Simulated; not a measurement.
# CHFOSe at 3 levels of theory: results, times and hardware

CHFOSe (SMILES O=C(F)[SeH]) has 5 atoms, and is taken here as neutral and with spin multiplicity 1. A run at the CCSD(T)/def2-TZVPP level (155 basis functions) needed 92 s, on 1 thread of an Arm Neoverse V1. Every run below took under five minutes.

Neighbour distances: C–Se 1.93 Å, C–F 1.35 Å, C–O 1.19 Å, Se–H 1.48 Å. Single points, run with an electronic-structure code. Each run used 1 thread of an Arm Neoverse V1.

| Method | Basis | Energy (hartree) | Correlation energy (hartree) | HOMO–LUMO gap (eV) | Dipole (D) | Wall time | Notes |
| --- | --- | --- | --- | --- | --- | --- | --- |
| PBE0 | def2-TZVPD (183 functions) | −2614.92109 | – | 7.10 | 2.58 | 8.7 s | also forces |
| CCSD(T) | def2-TZVPP (155 functions) | −2613.62855 | −0.94572 | – | – | 92 s | 12 frozen orbitals |

No ratio is drawn from the two times, since the runs differ in settings.

Another geometry was used too. Neighbour distances: C–Se 1.88 Å, C–F 1.35 Å, C–O 1.18 Å, Se–H 1.45 Å. Single point, run with an electronic-structure code. Settings: def2-SVP (79 functions); no search from other starts. r²SCAN-D4 took 1.8 s on 1 thread of an Arm Neoverse V1. Result: energy −2614.76791 hartree.

The CCSD(T)/def2-TZVPP run was launched with `dft run input.yaml --threads 1 --pin off --max-ram 2610MiB --events-out events.jsonl --progress --plain --runs-dir runs`.

Times are wall-clock times, each measured once on a shared host, where other jobs can slow it. The times of the program are those of a development build of December 2026. Unless noted, its times include a search for a lower state from other starts. Results belong to these settings; their convergence is not shown here.
